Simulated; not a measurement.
# CHBO at 3 levels of theory: results, times and hardware

CHBO (SMILES B=C=O) has 4 atoms, and is taken here as neutral and with spin multiplicity 3, which need not be its ground state. A run at the CCSD(T)/def2-TZVPP level (107 basis functions) needed 6.6 s, on 1 thread of an Intel Xeon 6975P-C (Granite Rapids). Every run below took under ten seconds.

Neighbour distances: C–O 1.17 Å, B–C 1.40 Å, B–H 1.17 Å. Single points, run with an electronic-structure code. Settings: unrestricted. Each run used 1 thread of an Intel Xeon 6975P-C (Granite Rapids).

| Method | Basis | Energy (hartree) | Correlation energy (hartree) | Dipole (D) | Wall time | Notes |
| --- | --- | --- | --- | --- | --- | --- |
| PBE0 | def2-TZVPD (123 functions) | −138.58125 | – | 1.37 | 1.7 s | also forces |
| CCSD(T) | def2-TZVPP (107 functions) | −138.45277 | −0.47126 | – | 6.6 s | 3 frozen orbitals |

No cost ratio is given, since the runs differ in settings.

Another geometry was used too. Neighbour distances: C–O 1.18 Å, B–C 1.39 Å, B–H 1.14 Å. Single point, computed with an electronic-structure code. Settings: def2-SVP (47 functions); unrestricted; no search from other starts. r²SCAN-D4 took 0.74 s on 1 thread of an Intel Xeon 6975P-C (Granite Rapids). Result: energy −138.50789 hartree.

The CCSD(T)/def2-TZVPP run was launched with `dft run input.yaml --threads 1 --pin off --max-ram 2610MiB --events-out events.jsonl --progress --plain --runs-dir runs`.

Times are wall-clock times, each measured once on a host shared with other jobs, which makes it rough. The times of the program are those of a development build of December 2026. Unless noted, its times include a search for a lower state from other starts. Results belong to these settings; their convergence is not shown here.
